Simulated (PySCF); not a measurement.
# Timings for C5H8O2: KT3, PBE0 and more

C5H8O2 (SMILES O=C1CCOCC1) has 15 atoms, and is taken here as neutral and with spin multiplicity 1. An NMR calculation at the PBE0/pcSseg-2 level (364 basis functions) took 65 s in PySCF, on 1 thread of an Intel Xeon Platinum 8375C (Ice Lake). Every run below took under five minutes.

Neighbour distances: C–O 1.21 to 1.41 Å, C–C 1.51 to 1.53 Å, C–H 1.09 to 1.10 Å. NMR calculations, run with PySCF 2.14.0 (with in-house routines). Settings: pcSseg-2 (364 functions); density fitting. Hardware for each run: 1 thread of an Intel Xeon Platinum 8375C (Ice Lake).

| Method | Mean C shielding (ppm) | Mean H shielding (ppm) | HOMO–LUMO gap (eV) | Wall time | Notes |
| --- | --- | --- | --- | --- | --- |
| KT3 | 94.3 | 28.42 | 4.06 | 94 s |  |
| B97-2 | 94.6 | 28.52 | 6.19 | 61 s |  |
| PBE0 | 94.0 | 28.40 | 6.53 | 65 s | also field gradients |
| ωB97X-D | 94.1 | 28.56 | 10.28 | 81 s |  |

On like hardware and at like settings, ωB97X-D took about 0.86 times as long as KT3. A ratio under one can come from fewer iterations or a quieter host. No ratio to KT3 is drawn for PBE0, since the runs differ in settings.

Each time is the wall time of a single run on a shared host, where other jobs can slow it. The results hold for the settings shown, and need not be converged.
